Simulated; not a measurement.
# What PBE and CCSD(T) cost for InCl4

InCl4 has 5 atoms, and is taken here with a charge of −1 and with spin multiplicity 1. A run at the CCSD(T)/def2-SVPD level (140 basis functions) took 28 s, on 4 threads of an Intel Xeon at 2.5 GHz, building on an earlier run.

Neighbour distances: In–Cl 2.43 Å. Single points, run with an electronic-structure code. Settings: no search from other starts. Each run used 4 threads of an Intel Xeon at 2.5 GHz.

| Method | Basis | Energy (hartree) | Correlation energy (hartree) | HOMO–LUMO gap (eV) | Wall time | Notes |
| --- | --- | --- | --- | --- | --- | --- |
| PBE-D4 | def2-SVPD (140 functions) | −2029.96492 | – | 4.14 | 2.7 s | core potential; started from an earlier run |
| r²SCAN-D4 | def2-TZVPD (240 functions) | −2031.28345 | – | 4.80 | 12 s | core potential; started from an earlier run; also forces |
| HF | STO-3G (63 functions) | −7501.56626 | – | 15.90 | 0.91 s |  |
| PBE0-D4 | def2-SVPD (140 functions) | −2030.11849 | – | 6.39 | 4.9 s | core potential; started from an earlier run |
| PBE-QIDH | def2-TZVPD (240 functions) | −2030.18753 | – | – | 18 s | 24 frozen orbitals; core potential; started from an earlier run |
| RPA@PBE | def2-SVPD (140 functions) | −2028.01659 | −1.08077 | – | 6.0 s | 24 frozen orbitals; core potential; started from an earlier run |
| CCSD(T) | def2-SVPD (140 functions) | −2027.73517 | −0.74284 | – | 28 s | 24 frozen orbitals; core potential; started from an earlier run |

No ratio to PBE-D4/def2-SVPD is drawn for the higher levels, because of different settings or a start from an earlier run.

The CCSD(T)/def2-SVPD run was launched with `dft run in.yaml --threads 4 --pin off --events-out ev --progress --plain --max-ram 3916MiB`.

Each time is the wall time of a single run on a shared host, where other jobs can slow it. The times of the program are those of a development build of December 2026. Results belong to these settings; their convergence is not shown here.
